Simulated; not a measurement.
# C4H7NOSi: results and run times by method

C4H7NOSi (SMILES Cc1ncoc1[SiH3]) has 14 atoms, and is taken here as neutral and with spin multiplicity 1. A run at the CCSD(T)/def2-SVP level (137 basis functions) needed 27 s, on 2 threads of an Intel Xeon Platinum 8488C (Sapphire Rapids).

Neighbour distances include: Si–C 1.87 Å, C–O 1.34 to 1.39 Å, C–N 1.29 to 1.39 Å, C–C 1.38 to 1.49 Å. Single points, computed with an electronic-structure code. Hardware for each run: 2 threads of an Intel Xeon Platinum 8488C (Sapphire Rapids).

| Method | Basis | Energy (hartree) | Correlation energy (hartree) | Wall time | Notes |
| --- | --- | --- | --- | --- | --- |
| MP2 | def2-TZVPP (326 functions) | −575.09161 | −1.19748 | 19 s | 11 frozen orbitals |
| CCSD(T) | def2-SVP (137 functions) | −574.53042 | −1.06378 | 27 s | 11 frozen orbitals |

No ratio is drawn from the two times, since the runs differ in settings.

Another geometry was used too. Neighbour distances include: Si–C 1.87 Å, C–O 1.33 to 1.37 Å, C–N 1.29 to 1.37 Å, C–C 1.37 to 1.48 Å. Single point, computed with an electronic-structure code. Settings: def2-SVP (137 functions); no search from other starts. r²SCAN-D4 took 2.5 s on 2 threads of an Intel Xeon Platinum 8488C (Sapphire Rapids). Result: energy −575.59975 hartree, HOMO–LUMO gap 4.87 eV.

The CCSD(T)/def2-SVP run was launched with `dft run input.yaml --threads 2 --pin off --max-ram 5220MiB --events-out events.jsonl --progress --plain --runs-dir runs`.

Times are wall-clock times, each measured once on a shared host, where other jobs can slow it. The times of the program are those of a development build of December 2026. Unless noted, its times include a search for a lower state from other starts. The results hold for the settings shown, and need not be converged.
